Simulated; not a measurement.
# How long does r²SCAN take for Cu?

The system is a periodic cell of composition Cu. A run at the r²SCAN level (32 atoms, 8×8×8 k mesh) took 75 s, on 8 threads of an AMD EPYC 7R43 (Zen 3). Every run below took under ten minutes.

Starting cell: 32 atoms, space group Fm-3m, edges of 7.220 Å, angles of 90°, 11.76 Å³ per atom. Relaxations of cell and atoms, computed with an electronic-structure code. Further output: fields on a grid. Settings: an 8×8×8 k mesh; no spin polarisation.

| Method | Basis | Relaxed volume (Å³/atom) | Gap (eV) | Wall time | Hardware |
| --- | --- | --- | --- | --- | --- |
| PBE | PAW (an earlier set), 420 eV | 11.95 | none | 2.7 min | 8 threads, Intel Xeon Platinum 8488C (Sapphire Rapids) |
| PBEsol | PAW, 420 eV | 11.31 | none | 7.7 min | 8 threads, Intel Xeon Platinum 8259CL (Cascade Lake) |

No ratio is drawn from the two times, since the runs differ in hardware and settings.

Another cell: 32 atoms, space group Fm-3m, edges of 7.157 Å, angles of 90°, 11.46 Å³ per atom. Single point with forces and stress, run with an electronic-structure code. Settings: plane waves to 500 eV with PAW (an earlier set); an 8×8×8 k mesh; no spin polarisation. r²SCAN took 75 s on 8 threads of an AMD EPYC 7R43 (Zen 3). Result: no gap, pressure 0.0 GPa.

The r²SCAN run was launched with `dft run input.yaml --threads 8 --pin off --max-ram 16384MiB --backend cpu --events-out ev --progress --plain --runs-dir out`.

Times are wall-clock times, each measured once on a host shared with other jobs, which makes it rough. The times of the program are those of a development build of December 2026. Results belong to these settings; their convergence is not shown here.
